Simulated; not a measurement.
# What HF and r²SCAN cost for SnH2OCl

SnH2OCl has 5 atoms, and is taken here with a charge of +1 and with spin multiplicity 1. A run at the r²SCAN-D4/def2-SVP level (68 basis functions) finished in 1.9 s, on 1 thread of an Intel Xeon Platinum 8259CL (Cascade Lake).

Neighbour distances: Sn–Cl 2.74 Å, O–Cl 1.70 Å, Sn–H 1.86 Å, O–H 0.98 Å. Single points, run with an electronic-structure code. Each run used 1 thread of an Intel Xeon Platinum 8259CL (Cascade Lake).

| Method | Basis | Energy (hartree) | HOMO–LUMO gap (eV) | Wall time | Notes |
| --- | --- | --- | --- | --- | --- |
| r²SCAN-D4 | def2-SVP (68 functions) | −750.37372 | 2.55 | 1.9 s | no search from other starts; core potential |
| HF | STO-3G (43 functions) | −6492.60297 | – | 0.77 s |  |

No ratio is drawn from the two times, since the runs differ in settings.

The r²SCAN-D4/def2-SVP run was launched with `dft run input.yaml --threads 1 --pin off --max-ram 2610MiB --events-out events.jsonl --progress --plain --runs-dir runs`.

Each time is the wall time of a single run on a shared host, where other jobs can slow it. The program was a development build of December 2026, and later builds may differ in speed. Unless noted, its times include a search for a lower state from other starts. Results belong to these settings; their convergence is not shown here.
